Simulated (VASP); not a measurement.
# Er at 3 levels of theory: results, times and hardware

The system is a crystal of composition Er. A relaxation of cell and atoms at the r²SCAN level (1 atom, 9×9×9 k mesh) took 69 min in VASP, with 1 MPI rank on an AMD EPYC 7R13 (Zen 3).

Starting cell: 1 atom, space group Im-3m, edges of 3.426 Å, angles of 109.5°, 30.95 Å³ per atom. Relaxations of cell and atoms, computed with VASP 6.6.1. Further output: populations. Settings: spin-polarised.

| Method | Basis | k mesh | Relaxed volume (Å³/atom) | Gap (eV) | Net moment (μB) | Wall time | Hardware |
| --- | --- | --- | --- | --- | --- | --- | --- |
| LDA | PAW (Er), 600 eV | 10×10×10 | 28.84 | none | 2.23 | 5.8 min | 1 MPI rank, Intel Xeon |
| PBEsol | PAW (Er), 600 eV | 7×7×7 | 31.17 | none | 2.22 | 99 s | 1 MPI rank, Intel Xeon Platinum 8488C (Sapphire Rapids) |
| r²SCAN | PAW (Er), 800 eV | 9×9×9 | 33.47 | none | 2.75 | 69 min | 1 MPI rank, AMD EPYC 7R13 (Zen 3) |

No ratio to LDA is drawn for r²SCAN, since the runs differ in hardware and settings. The time of r²SCAN includes a first relaxation with PBE, which took 44 min.

Each step of the r²SCAN run was launched with `mpirun -np 1 vasp_std > vasp.out`.

Times are wall-clock times, each measured once on a shared host, where other jobs can slow it. Some runs may not have reached the lowest state. The results hold for the settings shown, and need not be converged.
